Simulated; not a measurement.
# C5H9FO at 2 levels of theory: results, times and hardware

C5H9FO (SMILES FCCC1CCO1) has 16 atoms, and is taken here as neutral and with spin multiplicity 1. A run at the r²SCAN-D4/def2-SVP level (143 basis functions) finished in 2.0 s, on 4 threads of an Arm Neoverse V1. Every run below took under ten seconds.

Neighbour distances: C–F 1.37 Å, C–O 1.43 Å, C–C 1.52 to 1.53 Å, C–H 1.09 to 1.10 Å. Single points, run with an electronic-structure code. Hardware for each run: 4 threads of an Arm Neoverse V1.

| Method | Basis | Energy (hartree) | Wall time | Notes |
| --- | --- | --- | --- | --- |
| r²SCAN-D4 | def2-SVP (143 functions) | −370.48880 | 2.0 s | no search from other starts |
| HF | STO-3G (44 functions) | −364.14264 | 0.18 s |  |

No ratio is drawn from the two times, since the runs differ in settings.

The r²SCAN-D4/def2-SVP run was launched with `dft run input.yaml --threads 4 --pin off --max-ram 7830MiB --events-out events.jsonl --progress --plain --runs-dir runs`.

Times are wall-clock times, each measured once on a host shared with other jobs, which makes it rough. The program was a development build of December 2026, and later builds may differ in speed. Unless noted, its times include a search for a lower state from other starts. Results belong to these settings; their convergence is not shown here.
